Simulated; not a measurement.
# CH7NOSi2 at 8 levels of theory: results, times and hardware

CH7NOSi2 (SMILES [SiH3]N[SiH]1CO1) has 12 atoms, and is taken here as neutral and with spin multiplicity 1. A run at the CCSD(T)/def2-TZVPP level (275 basis functions) needed 2.6 min, on 4 threads of an Arm Neoverse V2. Every run below took under five minutes.

Neighbour distances include: Si–O 1.65 Å, Si–N 1.70 to 1.73 Å, Si–C 1.80 Å, C–O 1.50 Å. Single points, computed with an electronic-structure code. Hardware for each run: 4 threads of an Arm Neoverse V2.

| Method | Basis | Energy (hartree) | Correlation energy (hartree) | HOMO–LUMO gap (eV) | Dipole (D) | Wall time | Notes |
| --- | --- | --- | --- | --- | --- | --- | --- |
| PBE-D4 | def2-TZVPP (275 functions) | −750.90663 | – | 5.09 | 1.92 | 2.4 s | also forces |
| r²SCAN-D4 | def2-TZVPP (275 functions) | −751.26345 | – | 5.79 | 1.99 | 4.3 s | also forces |
| B3LYP-D4 | def2-TZVPP (275 functions) | −751.46809 | – | 6.78 | 2.10 | 4.5 s | also forces |
| PBE0-D4 | def2-TZVPP (275 functions) | −750.97239 | – | 7.24 | – | 2.9 s |  |
| ωB97X-V | def2-TZVPP (275 functions) | −751.26114 | – | 11.56 | – | 7.5 s |  |
| B2PLYP | def2-TZVPP (275 functions) | −751.03608 | – | – | – | 5.5 s | 13 frozen orbitals |
| MP2 | def2-QZVPP (521 functions) | −750.20120 | −0.91949 | – | – | 21 s | 13 frozen orbitals |
| CCSD(T) | def2-TZVPP (275 functions) | −750.19096 | −0.93648 | – | – | 2.6 min | 13 frozen orbitals |

With matching settings and hardware, r²SCAN-D4/def2-TZVPP took about 1.8 times as long as PBE-D4/def2-TZVPP, and B3LYP-D4/def2-TZVPP about 1.9 times. No ratio to PBE-D4/def2-TZVPP is drawn for the other higher levels, since the runs differ in settings.

The CCSD(T)/def2-TZVPP run was launched with `dft run in.yaml --threads 4 --pin off --events-out ev --progress --plain --max-ram 10444MiB`.

Times are wall-clock times, each measured once on a host shared with other jobs, which makes it rough. The times of the program are those of a development build of December 2026. Unless noted, its times include a search for a lower state from other starts. The results hold for the settings shown, and need not be converged.
